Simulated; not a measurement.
# What r²SCAN and CCSD(T) cost for C3H5FN2Si

C3H5FN2Si (SMILES Fc1ncc([SiH3])[nH]1) has 12 atoms, and is taken here as neutral and with spin multiplicity 1. A run at the CCSD(T)/def2-SVP level (127 basis functions) took 23 s, on 2 threads of an Intel Xeon Platinum 8259CL (Cascade Lake). Every run below took under a minute.

Neighbour distances include: Si–C 1.87 Å, C–F 1.33 Å, C–N 1.31 to 1.40 Å, C–C 1.40 Å. Single points, computed with an electronic-structure code. Each run used 2 threads of an Intel Xeon Platinum 8259CL (Cascade Lake).

| Method | Basis | Energy (hartree) | Correlation energy (hartree) | Wall time | Notes |
| --- | --- | --- | --- | --- | --- |
| MP2 | def2-TZVPP (298 functions) | −615.14563 | −1.24062 | 13 s | 11 frozen orbitals |
| CCSD(T) | def2-SVP (127 functions) | −614.49654 | −1.07170 | 23 s | 11 frozen orbitals |

No ratio is drawn from the two times, since the runs differ in settings.

Another geometry was used too. Neighbour distances include: Si–C 1.87 Å, C–F 1.32 Å, C–N 1.29 to 1.38 Å, C–C 1.37 Å. Single point, run with an electronic-structure code. Settings: def2-SVP (127 functions); no search from other starts. r²SCAN-D4 took 2.5 s on 2 threads of an Intel Xeon Platinum 8259CL (Cascade Lake). Result: energy −615.62502 hartree, HOMO–LUMO gap 5.26 eV.

The CCSD(T)/def2-SVP run was launched with `dft run input.yaml --threads 2 --pin off --max-ram 5220MiB --events-out events.jsonl --progress --plain --runs-dir runs`.

Times are wall-clock times, each measured once on a shared host, where other jobs can slow it. The times of the program are those of a development build of December 2026. Unless noted, its times include a search for a lower state from other starts. The results hold for the settings shown, and need not be converged.
